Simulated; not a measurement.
# C5H6N2Si at 2 levels of theory: results, times and hardware

C5H6N2Si (SMILES C#Cc1nc([SiH3])c[nH]1) has 14 atoms, and is taken here as neutral and with spin multiplicity 1. A run at the r²SCAN-D4/def2-SVP level (146 basis functions) needed 6.6 s, on 2 threads of an Intel Xeon at 2.5 GHz (Skylake/Cascade Lake). Every run below took under ten seconds.

Neighbour distances include: Si–C 1.87 Å, C–N 1.31 to 1.37 Å, C–C 1.20 to 1.41 Å, Si–H 1.46 to 1.47 Å. Single points, computed with an electronic-structure code. Hardware for each run: 2 threads of an Intel Xeon at 2.5 GHz (Skylake/Cascade Lake).
- r²SCAN-D4 (def2-SVP, 146 functions; no search from other starts): 6.6 s; energy −592.54658 hartree, HOMO–LUMO gap 4.46 eV
- HF (STO-3G, 50 functions): 1.1 s; energy −583.50070 hartree

No cost ratio is given, since the runs differ in settings.

The r²SCAN-D4/def2-SVP run was launched with `dft run input.yaml --threads 2 --pin off --max-ram 5220MiB --events-out events.jsonl --progress --plain --runs-dir runs`.

Each time is the wall time of a single run on a shared host, where other jobs can slow it. The program was a development build of December 2026, and later builds may differ in speed. Unless noted, its times include a search for a lower state from other starts. Results belong to these settings; their convergence is not shown here.
